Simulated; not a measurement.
# The cost of calculations on GaAlH2S

GaAlH2S has 5 atoms, and is taken here as neutral and with spin multiplicity 1. A run at the r²SCAN-D4/def2-SVP level (78 basis functions) needed 1.5 s, on 2 threads of an Arm Neoverse V1. Every run below took under ten seconds.

Neighbour distances: Ga–S 2.82 Å, Ga–Al 2.71 Å, Al–S 2.37 Å, S–H 1.33 Å. No bond of normal length joins GaAlHS and H, which come within 2.03 Å. Single points, computed with an electronic-structure code. Each one ran with 2 threads of an Arm Neoverse V1.

| Method | Basis | Energy (hartree) | Wall time | Notes |
| --- | --- | --- | --- | --- |
| r²SCAN-D4 | def2-SVP (78 functions) | −2566.15595 | 1.5 s | no search from other starts |
| HF | STO-3G (38 functions) | −2534.07368 | 0.95 s |  |

No cost ratio is given, since the runs differ in settings.

The r²SCAN-D4/def2-SVP run was launched with `dft run input.yaml --threads 2 --pin off --max-ram 4350MiB --events-out events.jsonl --progress --plain --runs-dir runs`.

Each time is the wall time of a single run on a shared host, where other jobs can slow it. The program was a development build of December 2026, and later builds may differ in speed. Unless noted, its times include a search for a lower state from other starts. The results hold for the settings shown, and need not be converged.
